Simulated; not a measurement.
# Timings for NaGa15N15: PBE, HSE06 and more

The system is a supercell of composition NaGa15N15 with a charge of −1 per cell. A run at the HSE06 level (31 atoms, 1×1×1 shifted k mesh) needed 40 s, on 8 threads of an AMD EPYC 7R43 (Zen 3), building on an earlier run. Every run below took under a minute.

Cell: 31 atoms, edges of 6.437, 6.437 and 10.487 Å, angles of 90°, 90° and 120°, 12.14 Å³ per atom. Single points with forces, run with an electronic-structure code. Settings: a 1×1×1 shifted k mesh; no spin polarisation. Each one ran with 8 threads of an AMD EPYC 7R43 (Zen 3).
- LDA (plane waves to 420 eV with PAW (an earlier set)): 4.1 s; gap 2.24 eV, largest force 0.343 eV/Å
- PBE (plane waves to 550 eV with PAW (an earlier set)): 5.5 s; gap 2.30 eV, largest force 0.018 eV/Å
- r²SCAN (plane waves to 500 eV with PAW (an earlier set)): 7.0 s; gap 2.60 eV, largest force 0.218 eV/Å
- HSE06 (plane waves to 420 eV with PAW (an earlier set); started from an earlier run; also populations and analysis of states): 40 s; gap 3.36 eV, largest force 0.317 eV/Å

No ratio to PBE is drawn for r²SCAN or HSE06, since the runs differ in settings. The gap is 1.12 eV wider with HSE06 than with LDA. At one k point in this cell, the results of HSE06 may be off.

The HSE06 run was launched with `dft run input.yaml --threads 8 --pin off --max-ram 18841MiB --backend cpu --events-out ev --progress --plain --runs-dir out`.

Each time is the wall time of a single run on a host shared with other jobs, which makes it rough. The times of the program are those of a development build of December 2026. Gaps lie between the cell's highest filled and lowest empty level on the k mesh. The 1×1×1 mesh is coarse, and a denser one would cost more. Results belong to these settings; their convergence is not shown here.
